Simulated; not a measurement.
# The cost of calculations on Hf5Cl2

The system is a crystal of composition Hf5Cl2. A run at the r²SCAN level (7 atoms, 12×12×12 k mesh) finished in 2.5 min, on 1 thread of an Intel Xeon 6975P-C (Granite Rapids). Every run below took under five minutes.

Cell: 7 atoms, space group R-3m, edges of 17.880 Å, angles of 10.5°, 23.66 Å³ per atom. Single points with forces and stress, computed with an electronic-structure code. Settings: a 12×12×12 k mesh; no spin polarisation. Hardware for each run: 1 thread of an Intel Xeon 6975P-C (Granite Rapids).

| Method | Basis | Gap (eV) | Pressure (GPa) | Largest force (eV/Å) | Wall time | Notes |
| --- | --- | --- | --- | --- | --- | --- |
| PBE | PAW, 420 eV | none | 0.0 | 0.003 | 4.6 min | also bands on a path, DOS, Bader charges, populations and fields on a grid |
| r²SCAN | PAW, 500 eV | none | −1.0 | 0.142 | 2.5 min |  |

No cost ratio is given, since the runs differ in settings.

The r²SCAN run was launched with `dft run input.yaml --threads 1 --pin off --max-ram 2560MiB --backend cpu --events-out ev --progress --plain --runs-dir out`.

Times are wall-clock times, each measured once on a host shared with other jobs, which makes it rough. The times of the program are those of a development build of December 2026. The results hold for the settings shown, and need not be converged.
